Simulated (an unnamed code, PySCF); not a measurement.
# C3H7FO3S at 4 levels of theory: results, times and hardware

C3H7FO3S (SMILES CC(F)CS(=O)(=O)O) has 15 atoms, and is taken here as neutral and with spin multiplicity 1. A run at the CCSD(T)/def2-SVP level (151 basis functions) took 58 s in the unnamed code, on 4 threads of an Arm Neoverse V1.

Neighbour distances include: S–O 1.45 to 1.63 Å, C–S 1.82 Å, C–F 1.41 Å, C–C 1.52 Å. Single points, computed with the unnamed code. Each run used 4 threads of an Arm Neoverse V1.
- MP2 (def2-TZVPP, 357 functions; 12 frozen orbitals): 12 s; energy −841.08442 hartree, correlation energy −1.67271 hartree
- CCSD(T) (def2-SVP, 151 functions; 12 frozen orbitals): 58 s; energy −840.06868 hartree, correlation energy −1.39661 hartree

No ratio is drawn from the two times, since the runs differ in settings.

Another geometry was used too. Neighbour distances include: S–O 1.42 to 1.62 Å, C–S 1.80 Å, C–F 1.39 Å, C–C 1.52 Å. NMR calculation, run with PySCF 2.14.0 (with in-house routines). Settings: 6-311G** (194 functions); density fitting; BHandHLYP. Result: mean C shielding 132.8 ppm, mean H shielding 29.29 ppm, HOMO–LUMO gap 12.03 eV.

Another geometry was used too. Neighbour distances include: S–O 1.42 to 1.59 Å, C–S 1.82 Å, C–F 1.39 Å, C–C 1.51 to 1.52 Å. Single point, computed with the unnamed code. Settings: def2-SVP (151 functions); no search from other starts. r²SCAN-D4 took 2.5 s on 4 threads of an Arm Neoverse V1. Result: energy −841.47081 hartree.

The CCSD(T)/def2-SVP run was launched with `dft run input.yaml --threads 4 --pin off --max-ram 7830MiB --events-out events.jsonl --progress --plain --runs-dir runs`.

Each time is the wall time of a single run on a host shared with other jobs, which makes it rough. The unnamed code was a development build of December 2026, and later builds may differ in speed. Unless noted, its times include a search for a lower state from other starts. Results belong to these settings; their convergence is not shown here.
